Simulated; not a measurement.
Timings for C3H2Al: r²SCAN, CCSD(T) and more

C3H2Al (SMILES [CH2]C#[C][Al]) has 6 atoms, and is taken here as neutral and with spin multiplicity 2. A run at the CCSD(T)/def2-SVP level (70 basis functions) took 9.3 s, on 1 thread of an Arm Neoverse V1. Every run below took under a minute.

Neighbour distances: Al–C 1.96 Å, C–C 1.26 to 1.36 Å, C–H 1.09 Å. Single points, run with an electronic-structure code. Settings: unrestricted. Hardware for each run: 1 thread of an Arm Neoverse V1.

Method   Basis                       Energy (hartree)  Correlation energy (hartree)  Dipole (D)  Wall time  Notes
PBE0     def2-TZVPD (172 functions)  −357.61758        –                             1.36        24 s       also forces
MP2      def2-TZVPP (163 functions)  −357.10592        −0.46213                      –           55 s       8 frozen orbitals
CCSD(T)  def2-SVP (70 functions)     −356.87764        −0.44620                      –           9.3 s      8 frozen orbitals

No ratio to PBE0/def2-TZVPD is drawn for MP2/def2-TZVPP or CCSD(T)/def2-SVP, since the runs differ in settings. ⟨S²⟩ of the unrestricted determinant reaches 1.04, against 0.75 for a pure spin state.

Another geometry was used too. Neighbour distances: Al–C 1.91 Å, C–C 1.26 to 1.34 Å, C–H 1.08 Å. Single point, computed with an electronic-structure code. Settings: def2-SVP (70 functions); unrestricted; no search from other starts. r²SCAN-D4 took 4.2 s on 1 thread of an Arm Neoverse V1. Result: energy −357.56231 hartree.

The CCSD(T)/def2-SVP run was launched with:
    dft run input.yaml --threads 1 --pin off --max-ram 2610MiB --events-out events.jsonl --progress --plain --runs-dir runs

Each time is the wall time of a single run on a host shared with other jobs, which makes it rough. The program was a development build of December 2026, and later builds may differ in speed. Unless noted, its times include a search for a lower state from other starts. Results belong to these settings; their convergence is not shown here.
